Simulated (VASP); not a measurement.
# OsAg3 at 2 levels of theory: results, times and hardware

The system is a crystal of composition OsAg3. A run at the r²SCAN level (4 atoms, 6×6×6 k mesh) took 1.9 min in VASP, with 1 MPI rank on an Intel Xeon. Every run below took under five minutes.

Starting cell: 4 atoms, space group Pm-3m, edges of 4.128 Å, angles of 90°, 17.58 Å³ per atom. Relaxation of cell and atoms, run with VASP 6.6.1. Settings: plane waves to 600 eV with PAW (Ag, Os); a 4×4×4 k mesh; no spin polarisation. PBE took 1.7 min with 1 MPI rank on an Intel Xeon Platinum 8259CL (Cascade Lake). Result: relaxed volume 16.82 Å³/atom, no gap.

Another cell: 4 atoms, space group Pm-3m, edges of 4.028 Å, angles of 90°, 16.34 Å³ per atom. Single point, run with VASP 6.6.1. Settings: plane waves to 660 eV with PAW (Ag, Os); a 6×6×6 k mesh; no spin polarisation. r²SCAN took 1.9 min with 1 MPI rank on an Intel Xeon. Result: no gap, pressure 0.3 GPa.

The time of r²SCAN includes a first step with PBE, which took 31 s.

Each step of the r²SCAN run was launched with `mpirun -np 1 vasp_std > vasp.out`.

Times are wall-clock times, each measured once on a host shared with other jobs, which makes it rough. Results belong to these settings; their convergence is not shown here.
